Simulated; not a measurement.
What PBEsol and HSE06 cost for Be31CrSe32

The system is a supercell of composition Be31CrSe32 with a charge of +1 per cell. A run at the HSE06 level (64 atoms, 1×1×1 shifted k mesh) needed 40 s, on one NVIDIA GB200 GPU and 8 threads of an Arm Neoverse V2.

Cell: 64 atoms, edges of 10.258 Å, angles of 90°, 16.86 Å³ per atom. Single point with forces, populations and analysis of states, run with an electronic-structure code. Settings: plane waves to 420 eV with PAW; a 1×1×1 shifted k mesh; spin-polarised; symmetry off. HSE06 took 40 s on one NVIDIA GB200 GPU and 8 threads of an Arm Neoverse V2. Result: largest force 0.340 eV/Å.

At one k point in this cell, the results of HSE06 may be off.

Starting cell: 64 atoms, edges of 10.258 Å, angles of 90°, 16.86 Å³ per atom. Its atoms' positions may differ from those above. Relaxation of the atoms, run with an electronic-structure code. Further output: populations. Settings: plane waves to 420 eV with PAW; a 1×1×1 shifted k mesh; spin-polarised; symmetry off. PBEsol took 6.6 s on one NVIDIA GB200 GPU and 8 threads of an Arm Neoverse V2. Result: gap 0.37 eV, net moment 3.00 μB.

The HSE06 run was launched with:
    dft run in.yaml --threads 8 --pin off --max-ram 118750MiB --runs-dir r --events-out ev --progress --plain --backend cuda --devices 0, --max-vram 170GiB

Each time is the wall time of a single run on a host shared with other jobs, which makes it rough. Other jobs may have used the GPU too. The times of the program are those of a development build of December 2026. With spin, its times can include a search for a lower state. Gaps lie between the cell's highest filled and lowest empty level on the k mesh. Results belong to these settings; their convergence is not shown here.
